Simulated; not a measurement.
# What r²SCAN and CCSD(T) cost for C4H5BClN

C4H5BClN (SMILES Bc1cc[nH]c1Cl) has 12 atoms, and is taken here as neutral and with spin multiplicity 1. A run at the CCSD(T)/def2-SVP level (127 basis functions) finished in 32 s, on 2 threads of an AMD EPYC 7R43 (Zen 3). Every run below took under a minute.

Neighbour distances include: C–Cl 1.72 Å, C–N 1.36 to 1.39 Å, C–C 1.37 to 1.45 Å, B–C 1.52 Å. Single points, computed with an electronic-structure code. Each run used 2 threads of an AMD EPYC 7R43 (Zen 3).

| Method | Basis | Energy (hartree) | Correlation energy (hartree) | Wall time | Notes |
| --- | --- | --- | --- | --- | --- |
| MP2 | def2-TZVPP (298 functions) | −694.21029 | −1.12441 | 19 s | 11 frozen orbitals |
| CCSD(T) | def2-SVP (127 functions) | −693.65759 | −0.98699 | 32 s | 11 frozen orbitals |

No cost ratio is given, since the runs differ in settings.

Another geometry was used too. Neighbour distances include: C–Cl 1.70 Å, C–N 1.35 to 1.37 Å, C–C 1.36 to 1.43 Å, B–C 1.52 Å. Single point, run with an electronic-structure code. Settings: def2-SVP (127 functions); no search from other starts. r²SCAN-D4 took 3.9 s on 2 threads of an AMD EPYC 7R43 (Zen 3). Result: energy −694.72942 hartree, HOMO–LUMO gap 3.71 eV.

The CCSD(T)/def2-SVP run was launched with `dft run input.yaml --threads 2 --pin off --max-ram 5220MiB --events-out events.jsonl --progress --plain --runs-dir runs`.

Each time is the wall time of a single run on a host shared with other jobs, which makes it rough. The program was a development build of December 2026, and later builds may differ in speed. Unless noted, its times include a search for a lower state from other starts. Results belong to these settings; their convergence is not shown here.
